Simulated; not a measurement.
# BSiNH2ClF at 2 levels of theory: results, times and hardware

BSiNH2ClF (SMILES F[Si]NBCl) has 7 atoms, and is taken here as neutral and with spin multiplicity 1. A run at the r²SCAN-D4/def2-SVP level (88 basis functions) finished in 2.2 s, on 1 thread of an Arm Neoverse V2. Every run below took under ten seconds.

Neighbour distances include: Si–F 1.65 Å, B–Cl 1.71 Å, Si–N 1.75 Å, B–N 1.40 Å. Single points, run with an electronic-structure code. Each run used 1 thread of an Arm Neoverse V2.
- r²SCAN-D4 (def2-SVP, 88 functions; no search from other starts): 2.2 s; energy −929.95263 hartree
- HF (STO-3G, 35 functions): 0.18 s; energy −917.61813 hartree

No cost ratio is given, since the runs differ in settings.

The r²SCAN-D4/def2-SVP run was launched with `dft run input.yaml --threads 1 --pin off --max-ram 2610MiB --events-out events.jsonl --progress --plain --runs-dir runs`.

Each time is the wall time of a single run on a shared host, where other jobs can slow it. The program was a development build of December 2026, and later builds may differ in speed. Unless noted, its times include a search for a lower state from other starts. Results belong to these settings; their convergence is not shown here.
